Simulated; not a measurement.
SiO2: results and run times by method

The system is a periodic cell of composition SiO2. A relaxation of the atoms at the r²SCAN level (24 atoms, 4×4×4 k mesh) needed 92 s, on 4 threads of an Intel Xeon at 2.5 GHz (Skylake/Cascade Lake). Every run below took under five minutes.

Starting cell: 24 atoms, space group Im-3m, edges of 8.559 Å, angles of 109.5°, 20.11 Å³ per atom. Relaxations of the atoms, computed with an electronic-structure code. Settings: a 4×4×4 k mesh; no spin polarisation.

Method  Basis        Gap (eV)  Wall time  Hardware
LDA     PAW, 420 eV  5.51      21 s       4 threads, virtual AMD Turin (Zen 5)
r²SCAN  PAW, 500 eV  6.27      92 s       4 threads, Intel Xeon at 2.5 GHz (Skylake/Cascade Lake)

No cost ratio is given, since the runs differ in hardware and settings.

The r²SCAN run was launched with:
    dft run input.yaml --threads 4 --pin off --max-ram 10240MiB --backend cpu --events-out ev --progress --plain --runs-dir out

Times are wall-clock times, each measured once on a shared host, where other jobs can slow it. The program was a development build of December 2026, and later builds may differ in speed. Gaps are read on the k mesh, which can miss the band edges. The results hold for the settings shown, and need not be converged.
